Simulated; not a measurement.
The cost of calculations on WB6

WB6 has 7 atoms, and is taken here with a charge of +1 and with spin multiplicity 4, which need not be its ground state. A run at the CCSD(T)/def2-SVP level (116 basis functions) needed 45 s, on 4 threads of an Arm Neoverse V2, building on an earlier run.

Neighbour distances: W–B 2.08 to 2.17 Å, B–B 1.59 to 1.75 Å. Single points, run with an electronic-structure code. Settings: unrestricted; no search from other starts; core potential; started from an earlier run. Hardware for each run: 4 threads of an Arm Neoverse V2.

Method     Basis                      Energy (hartree)  Correlation energy (hartree)  Wall time  Notes
PBE-D4     def2-TZVP (226 functions)  −215.55341        –                             4.9 s
r²SCAN-D4  def2-TZVP (226 functions)  −215.67613        –                             11 s
PBE0-D4    def2-TZVP (226 functions)  −215.51340        –                             7.5 s
ωB97M-V    def2-TZVP (226 functions)  −215.55400        –                             20 s
ωB97X-V    def2-TZVP (226 functions)  −215.61452        –                             18 s
MP2        def2-TZVP (226 functions)  −214.87715        −0.85065                      7.5 s      6 frozen orbitals
CCSD(T)    def2-SVP (116 functions)   −214.65488        −0.79792                      45 s       6 frozen orbitals

No ratio to PBE-D4/def2-TZVP is drawn for the higher levels, because of different settings or a start from an earlier run. ⟨S²⟩ of the unrestricted determinant reaches 4.31, against 3.75 for a pure spin state. The T1 diagnostic reaches 0.062, so coupled cluster is less dependable here than usual.

The CCSD(T)/def2-SVP run was launched with:
    dft run in.yaml --threads 4 --pin off --events-out ev --progress --plain --max-ram 4787MiB

Each time is the wall time of a single run on a host shared with other jobs, which makes it rough. The times of the program are those of a development build of December 2026. Results belong to these settings; their convergence is not shown here.
